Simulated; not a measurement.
# What PBE and CCSD(T) cost for CH3Al2N

CH3Al2N has 7 atoms, and is taken here as neutral and with spin multiplicity 1. A run at the CCSD(T)/def2-TZVPP level (188 basis functions) finished in 41 s, on 2 threads of an Arm Neoverse V1. Every run below took under a minute.

Neighbour distances include: Al–Al 2.67 Å, Al–N 1.96 Å, Al–C 1.99 Å, C–N 1.28 Å. Single points, run with an electronic-structure code. Settings: def2-TZVPP (188 functions). Each run used 2 threads of an Arm Neoverse V1.

| Method | Energy (hartree) | Correlation energy (hartree) | HOMO–LUMO gap (eV) | Wall time | Notes |
| --- | --- | --- | --- | --- | --- |
| PBE-D4 | −579.10539 | – | – | 2.7 s |  |
| r²SCAN-D4 | −579.37197 | – | – | 4.4 s |  |
| B3LYP-D4 | −579.54207 | – | – | 3.0 s |  |
| PBE0-D4 | −579.14758 | – | 2.96 | 2.9 s |  |
| ωB97M-V | −579.41525 | – | – | 12 s |  |
| CCSD(T) | −578.41742 | −0.55570 | – | 41 s | 12 frozen orbitals |

On like hardware and at like settings, r²SCAN-D4 took about 1.6 times as long as PBE-D4, ωB97M-V about 4.3 times and CCSD(T) about 15 times.

The CCSD(T) run was launched with `dft run in.yaml --threads 2 --pin off --events-out ev --progress --plain --max-ram 4352MiB`.

Times are wall-clock times, each measured once on a host shared with other jobs, which makes it rough. The times of the program are those of a development build of December 2026. Unless noted, its times include a search for a lower state from other starts. The results hold for the settings shown, and need not be converged.
